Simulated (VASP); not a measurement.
# Timings for PtAs: PBE and r²SCAN

The system is a crystal of composition PtAs. A run at the r²SCAN level (2 atoms, 12×12×12 k mesh) took 89 s in VASP, with 1 MPI rank on an Intel Xeon 6975P-C (Granite Rapids).

Cell: 2 atoms, space group F-43m, edges of 3.978 Å, angles of 60°, 22.26 Å³ per atom. Single points, computed with VASP 6.6.1. Settings: plane waves to 520 eV with PAW (As, Pt); a 12×12×12 k mesh; no spin polarisation. Each run used 1 MPI rank on an Intel Xeon 6975P-C (Granite Rapids).

| Method | Gap (eV) | Pressure (GPa) | Wall time |
| --- | --- | --- | --- |
| PBE | none | 0.0 | 28 s |
| r²SCAN | none | −3.6 | 89 s |

No cost ratio is given, since the runs differ in settings. The time of r²SCAN includes a first step with PBE, which took 15 s. A busy host probably lengthened the run of PBE.

Each step of the r²SCAN run was launched with `mpirun -np 1 vasp_std > vasp.out`.

Times are wall-clock times, each measured once on a shared host, where other jobs can slow it. Results belong to these settings; their convergence is not shown here.
